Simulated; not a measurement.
# What PBE and CCSD(T) cost for C3H8BN

C3H8BN (SMILES NCC1BC1) has 13 atoms, and is taken here as neutral and with spin multiplicity 1. A run at the CCSD(T)/def2-TZVPP level (267 basis functions) needed 3.0 min, on 4 threads of an Arm Neoverse V1. Every run below took under five minutes.

Neighbour distances include: C–N 1.45 Å, C–C 1.51 to 1.54 Å, B–C 1.52 to 1.53 Å, N–H 1.01 Å. Single points, run with an electronic-structure code. Hardware for each run: 4 threads of an Arm Neoverse V1.

| Method | Basis | Energy (hartree) | Correlation energy (hartree) | HOMO–LUMO gap (eV) | Dipole (D) | Wall time | Notes |
| --- | --- | --- | --- | --- | --- | --- | --- |
| PBE-D4 | def2-TZVPP (267 functions) | −198.47049 | – | 3.15 | 1.36 | 2.7 s | also forces |
| r²SCAN-D4 | def2-TZVPP (267 functions) | −198.61694 | – | 3.83 | 1.33 | 5.5 s | also forces |
| PBE0-D4 | def2-TZVPP (267 functions) | −198.50052 | – | 5.61 | – | 2.9 s |  |
| ωB97M-V | def2-TZVPP (267 functions) | −198.63868 | – | 9.96 | 1.30 | 13 s | also forces |
| ωB97X-V | def2-TZVPP (267 functions) | −198.68501 | – | 10.31 | – | 7.5 s |  |
| B2PLYP | def2-TZVPP (267 functions) | −198.55263 | – | – | – | 6.0 s | 5 frozen orbitals |
| MP2 | def2-QZVPP (525 functions) | −198.27916 | −0.87268 | – | – | 28 s | 5 frozen orbitals |
| CCSD(T) | def2-TZVPP (267 functions) | −198.29598 | −0.89894 | – | – | 3.0 min | 5 frozen orbitals |

At the same numerical settings on the same kind of machine, r²SCAN-D4/def2-TZVPP took about 2.1 times as long as PBE-D4/def2-TZVPP, and ωB97M-V/def2-TZVPP about 4.7 times. No ratio to PBE-D4/def2-TZVPP is drawn for the other higher levels, since the runs differ in settings.

The CCSD(T)/def2-TZVPP run was launched with `dft run in.yaml --threads 4 --pin off --events-out ev --progress --plain --max-ram 10444MiB`.

Times are wall-clock times, each measured once on a shared host, where other jobs can slow it. The program was a development build of December 2026, and later builds may differ in speed. Unless noted, its times include a search for a lower state from other starts. The results hold for the settings shown, and need not be converged.
